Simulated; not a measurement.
# Timings for Ga2H2: PBE, CCSDTQ and more

Ga2H2 has 4 atoms, and is taken here as neutral and with spin multiplicity 1. A run at the CCSDTQ/cc-pVDZ level (64 basis functions) needed 2.9 s, on one NVIDIA H100 GPU and 2 threads of an AMD EPYC 7R13 (Zen 3). Every run below took under five minutes.

Neighbour distances: Ga–Ga 3.01 Å, Ga–H 1.86 Å. Single points, computed with an electronic-structure code.

| Method | Basis | Energy (hartree) | Correlation energy (hartree) | Wall time | Hardware | Notes |
| --- | --- | --- | --- | --- | --- | --- |
| PBE | cc-pVTZ (114 functions) | −3850.36306 | – | 3.7 s | 1 thread, Arm Neoverse V2 | unrestricted |
| r²SCAN | cc-pVTZ (114 functions) | −3850.91771 | – | 14 s | 1 thread, Arm Neoverse V2 | unrestricted |
| HF | cc-pVTZ (114 functions) | −3847.70070 | – | 11 s | 1 thread, Arm Neoverse V2 | unrestricted |
| B3LYP | cc-pVTZ (114 functions) | −3851.06026 | – | 5.5 s | 1 thread, Arm Neoverse V2 | unrestricted |
| PBE0 | cc-pVTZ (114 functions) | −3850.43861 | – | 6.0 s | 1 thread, Arm Neoverse V2 | unrestricted |
| ωB97M-V | cc-pVTZ (114 functions) | −3850.73431 | – | 20 s | 1 thread, Arm Neoverse V2 | unrestricted |
| B2PLYP | cc-pVTZ (114 functions) | −3850.11823 | – | 12 s | 1 thread, Arm Neoverse V2 | 28 frozen orbitals; unrestricted |
| MP2 | 6-31G* (74 functions) | −3847.15597 | −0.09694 | 7.0 s | 1 thread, Arm Neoverse V2 | 28 frozen orbitals; unrestricted; also forces |
| RPA@PBE | cc-pVTZ (114 functions) | −3847.95566 | −0.29966 | 6.0 s | 1 thread, Arm Neoverse V2 | 28 frozen orbitals; unrestricted |
| CCSD(T) | cc-pVTZ (114 functions) | −3847.87433 | −0.17395 | 9.0 s | 1 thread, Arm Neoverse V2 | 28 frozen orbitals |
| CCSDT(Q) | cc-pVTZ (114 functions) | −3847.87565 | −0.17527 | 64 s | 1 thread, Arm Neoverse V2 | 28 frozen orbitals |
| CCSDTQ | cc-pVDZ (64 functions) | −3847.71466 | −0.15693 | 2.9 s | 1 × NVIDIA H100 + 2 threads, AMD EPYC 7R13 (Zen 3) | 28 frozen orbitals |

No ratio to PBE/cc-pVTZ is drawn for the higher levels, because of different hardware or settings or searches for a lower state. ⟨S²⟩ of the unrestricted determinant reaches 0.18, against 0.00 for a pure spin state. CCSDT(Q)/cc-pVTZ lies 1.32 millihartree below CCSD(T)/cc-pVTZ.

The CCSDTQ/cc-pVDZ run was launched with `dft run in.yaml --threads 2 --pin off --events-out ev --progress --plain --max-ram 23808MiB --backend cuda --devices 0, --max-vram 18GiB`.

Times are wall-clock times, each measured once on a host shared with other jobs, which makes it rough. Other jobs may have used the GPU too. The times of the program are those of a development build of December 2026. Unless noted, its times include a search for a lower state from other starts. Results belong to these settings; their convergence is not shown here.
